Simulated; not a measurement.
# What PBE and PBE0 cost for Si2H5OCl2F

Si2H5OCl2F has 11 atoms, and is taken here as neutral and with spin multiplicity 1. A geometry optimisation at the PBE0-D4/def2-SVP level (125 basis functions) took 39 s, on 4 threads of an Arm Neoverse V1. Every run below took under a minute.

Neighbour distances at the start include: Si–Cl 2.04 to 2.09 Å, Si–F 1.60 Å, Si–O 1.61 to 1.67 Å, Si–H 1.49 Å. No bond of normal length joins Si2H3OCl2F and H2, which come within 2.55 Å. Geometry optimisation, run with an electronic-structure code. Settings: def2-SVP (125 functions). PBE0-D4 took 39 s on 4 threads of an Arm Neoverse V1. Result: energy −1676.34723 hartree, dipole 2.00 D.

Neighbour distances at the start include: Si–Cl 2.06 to 2.10 Å, Si–F 1.62 Å, Si–O 1.64 to 1.70 Å, Si–H 1.50 Å. No bond of normal length joins Si2H3OCl2F and H2, which come within 2.45 Å. Geometry optimisation, run with an electronic-structure code. Settings: def2-SVP (125 functions). PBE took 53 s on 4 threads of an Arm Neoverse V2. Result: energy −1676.19520 hartree, dipole 1.90 D.

The PBE0-D4 run was launched with `dft run input.yaml --threads 4 --pin off --max-ram 5120MiB --backend cpu --events-out ev --progress --plain --runs-dir out`.

Each time is the wall time of a single run on a shared host, where other jobs can slow it. The program was a development build of December 2026, and later builds may differ in speed. Unless noted, its times include a search for a lower state from other starts. Results belong to these settings; their convergence is not shown here.
